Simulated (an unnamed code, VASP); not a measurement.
CaZnI4: PBEsol and r²SCAN

The system is a crystal of composition CaZnI4. A relaxation of cell and atoms at the r²SCAN+rVV10 level (6 atoms, 4×4×6 k mesh) needed 62 min in VASP, with 1 MPI rank on an AMD EPYC (Zen 5).

Starting cell: 6 atoms, space group Cmmm, edges of 7.119, 7.119 and 4.248 Å, angles of 90°, 90° and 89.2°, 35.88 Å³ per atom. Relaxation of cell and atoms, computed with VASP 6.6.1. Settings: plane waves to 550 eV with PAW (Ca_sv, I, Zn); a 4×4×6 k mesh; no spin polarisation. r²SCAN+rVV10 took 62 min with 1 MPI rank on an AMD EPYC (Zen 5). Result: relaxed volume 36.63 Å³/atom, gap 1.68 eV.

The time of r²SCAN+rVV10 includes a first relaxation with PBE, which took 15 min.

Starting cell: 6 atoms, space group Cmmm, edges of 7.213, 7.213 and 4.833 Å, angles of 90°, 90° and 91.4°, 41.90 Å³ per atom. Relaxation of cell and atoms, run with the unnamed code. Further output: fields on a grid. Settings: plane waves to 420 eV with PAW; a 4×4×4 k mesh; no spin polarisation; PBEsol. Result: relaxed volume 35.88 Å³/atom, gap 1.20 eV.

Each step of the r²SCAN+rVV10 run was launched with:
    mpirun -np 1 vasp_std > vasp.out

Each time is the wall time of a single run on a shared host, where other jobs can slow it. Gaps are read on the k mesh, which can miss the band edges. The results hold for the settings shown, and need not be converged.
